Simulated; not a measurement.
# The cost of calculations on C5H5ClF6OsP2

C5H5ClF6OsP2 has 20 atoms, and is taken here with a charge of −1 and with spin multiplicity 2. A run at the PBE0-D4/def2-SVP level (265 basis functions) took 43 s, on 6 threads of an Intel Xeon at 2.5 GHz. Every run below took under a minute.

Neighbour distances include: Os–Cl 2.42 Å, Os–P 2.20 Å, Os–C 2.21 to 2.29 Å, P–F 1.60 to 1.61 Å. Single points, run with an electronic-structure code. Settings: def2-SVP (265 functions); unrestricted; no search from other starts; core potential. Each one ran with 6 threads of an Intel Xeon at 2.5 GHz.
- PBE-D4 (started from an earlier run): 17 s; energy −2024.32625 hartree
- r²SCAN-D4 (started from an earlier run): 40 s; energy −2025.17051 hartree
- PBE0-D4: 43 s; energy −2024.36405 hartree

No ratio to PBE-D4 is drawn for r²SCAN-D4 or PBE0-D4, because of different settings or a start from an earlier run. The highest filled level lies above zero in at least one run, where the extra charge is then held only by the finite basis.

The PBE0-D4 run was launched with `dft run in.yaml --threads 6 --pin off --events-out ev --progress --plain --max-ram 7833MiB`.

Times are wall-clock times, each measured once on a host shared with other jobs, which makes it rough. The times of the program are those of a development build of December 2026. Results belong to these settings; their convergence is not shown here.
